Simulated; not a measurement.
# How long does HSE06 take for MnGa31P32?

The system is a supercell of composition MnGa31P32 with a charge of +3 per cell. A run at the HSE06 level (64 atoms, 1×1×1 shifted k mesh) finished in 1.7 min, on one NVIDIA GB300 GPU and 8 threads of an Arm Neoverse V2.

Cell: 64 atoms, edges of 10.877 Å, angles of 90°, 20.11 Å³ per atom. Single point with forces, populations and analysis of states, computed with an electronic-structure code. Settings: plane waves to 420 eV with PAW; a 1×1×1 shifted k mesh; spin-polarised; symmetry off; total moment held. HSE06 took 1.7 min on one NVIDIA GB300 GPU and 8 threads of an Arm Neoverse V2. Result: largest force 1.241 eV/Å.

At one k point in this cell, the results of HSE06 may be off. The forces show that the atoms are well away from equilibrium.

Starting cell: 64 atoms, edges of 10.877 Å, angles of 90°, 20.11 Å³ per atom. Its atoms' positions may differ from those above. Relaxation of the atoms, computed with an electronic-structure code. Further output: populations. Settings: plane waves to 420 eV with PAW; a 1×1×1 shifted k mesh; spin-polarised; symmetry off. PBEsol took 12 s on one NVIDIA GB200 GPU and 8 threads of an Arm Neoverse V2. Result: no gap, net moment 2.99 μB.

The HSE06 run was launched with `dft run in.yaml --threads 8 --pin off --max-ram 118750MiB --runs-dir r --events-out ev --progress --plain --backend cuda --devices 0,`.

Times are wall-clock times, each measured once on a shared host, where other jobs can slow it. Other jobs may have used the GPU too. The times of the program are those of a development build of December 2026. With spin, its times can include a search for a lower state. The 1×1×1 mesh is coarse, and a denser one would cost more. Results belong to these settings; their convergence is not shown here.
